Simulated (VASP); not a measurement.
# Timings for BBiH2: PBE and r²SCAN

The system is a slab of composition BBiH2. A run at the r²SCAN level (4 atoms, 9×9×1 k mesh) finished in 7.0 min in VASP, with 1 MPI rank on an Intel Xeon Platinum 8488C (Sapphire Rapids).

Cell: 4 atoms, edges of 3.897, 3.897 and 32.000 Å, angles of 90°, 90° and 120°. Single points with forces and stress, computed with VASP 6.6.1. Settings: a 9×9×1 k mesh; no spin polarisation.
- PBE-D3(BJ) (plane waves to 520 eV with PAW (B, Bi_d, H)): 1.9 min with 1 MPI rank on an AMD EPYC 9R45 (Zen 5); gap 1.39 eV, largest force 0.013 eV/Å
- r²SCAN (plane waves to 460 eV with PAW (B, Bi_d, H)): 7.0 min with 1 MPI rank on an Intel Xeon Platinum 8488C (Sapphire Rapids); gap 1.56 eV, largest force 0.160 eV/Å

No cost ratio is given, since the runs differ in hardware and settings. The time of r²SCAN includes a first step with PBE, which took 89 s.

Each step of the r²SCAN run was launched with `mpirun -np 1 vasp_std > vasp.out`.

Each time is the wall time of a single run on a shared host, where other jobs can slow it. Gaps lie between the cell's highest filled and lowest empty level on the k mesh. Results belong to these settings; their convergence is not shown here.
